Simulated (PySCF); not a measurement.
# The cost of calculations on C2H4F4OSi

C2H4F4OSi (SMILES CO[SiH](F)C(F)(F)F) has 12 atoms, and is taken here as neutral and with spin multiplicity 1. An NMR calculation at the PBE0/pcSseg-1 level (163 basis functions) needed 18 s in PySCF, on 1 thread of an AMD EPYC 7R13 (Zen 3). Every run below took under a minute.

Neighbour distances include: Si–F 1.60 Å, Si–O 1.59 Å, Si–C 1.95 Å, C–F 1.34 to 1.35 Å. NMR calculations, computed with PySCF 2.14.0 (with in-house routines). Settings: density fitting. Each one ran with 1 thread of an AMD EPYC 7R13 (Zen 3).
- OPBE (aug-cc-pVDZ, 224 functions; also field gradients and fields on a grid): 53 s; mean C shielding 105.5 ppm, mean H shielding 27.38 ppm, HOMO–LUMO gap 6.68 eV
- PBE0 (pcSseg-1, 163 functions; also field gradients): 18 s; mean C shielding 91.5 ppm, mean H shielding 27.46 ppm, HOMO–LUMO gap 9.75 eV
- mPW1PW91 (Sadlej pVTZ, 236 functions): 30 s; mean C shielding 100.2 ppm, mean H shielding 27.59 ppm, HOMO–LUMO gap 8.89 eV

No ratio to OPBE/aug-cc-pVDZ is drawn for PBE0/pcSseg-1 or mPW1PW91, since the runs differ in settings.

Times are wall-clock times, each measured once on a shared host, where other jobs can slow it. Results belong to these settings; their convergence is not shown here.
